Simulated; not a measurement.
What BLYP and CCSD(T) cost for GaSiH3SO

GaSiH3SO has 7 atoms, and is taken here as neutral and with spin multiplicity 1. A run at the CCSD(T)/def2-TZVPP level (205 basis functions) finished in 2.2 min, on 2 threads of an Arm Neoverse V1. Every run below took under five minutes.

Neighbour distances include: Ga–S 2.20 Å, Ga–Si 2.60 Å, Ga–O 1.83 Å, Si–S 2.17 Å. Single points, run with an electronic-structure code. Each run used 2 threads of an Arm Neoverse V1.

Method        Basis                       Energy (hartree)  Correlation energy (hartree)  HOMO–LUMO gap (eV)  Dipole (D)  Wall time  Notes
BLYP-D4       def2-TZVPP (205 functions)  −2689.80980       –                             4.30                –           3.4 s
revPBE-D4     def2-TZVPP (205 functions)  −2689.46179       –                             4.47                –           3.4 s
B97M-V        def2-TZVPP (205 functions)  −2689.18264       –                             4.84                –           15 s
r²SCAN-D4     def2-TZVPP (205 functions)  −2689.65125       –                             4.95                1.45        9.0 s      also forces
CAM-B3LYP-D4  def2-TZVPP (205 functions)  −2689.86161       –                             8.49                –           6.5 s
HSE06-D4      def2-TZVPP (205 functions)  −2689.13961       –                             5.58                –           6.5 s
PBE0-D4       def2-TZVPP (205 functions)  −2689.15756       –                             6.34                –           5.5 s
B2PLYP        def2-TZVPP (205 functions)  −2689.08801       –                             –                   –           9.0 s      20 frozen orbitals
MP2           def2-QZVPP (376 functions)  −2687.61261       −1.04017                      –                   –           29 s       20 frozen orbitals
RPA@PBE       def2-TZVPP (205 functions)  −2687.63751       −1.20617                      –                   –           7.5 s      20 frozen orbitals
CCSD(T)       def2-TZVPP (205 functions)  −2687.31364       −0.80534                      –                   –           2.2 min    20 frozen orbitals

At the same numerical settings on the same kind of machine, B2PLYP/def2-TZVPP took about 2.7 times as long as BLYP-D4/def2-TZVPP, RPA@PBE/def2-TZVPP about 2.2 times and CCSD(T)/def2-TZVPP about 39 times. No ratio to BLYP-D4/def2-TZVPP is drawn for r²SCAN-D4/def2-TZVPP or MP2/def2-QZVPP, since the runs differ in settings.

The CCSD(T)/def2-TZVPP run was launched with:
    dft run in.yaml --threads 2 --pin off --events-out ev --progress --plain --max-ram 4352MiB

Times are wall-clock times, each measured once on a host shared with other jobs, which makes it rough. The program was a development build of December 2026, and later builds may differ in speed. Unless noted, its times include a search for a lower state from other starts. The results hold for the settings shown, and need not be converged.
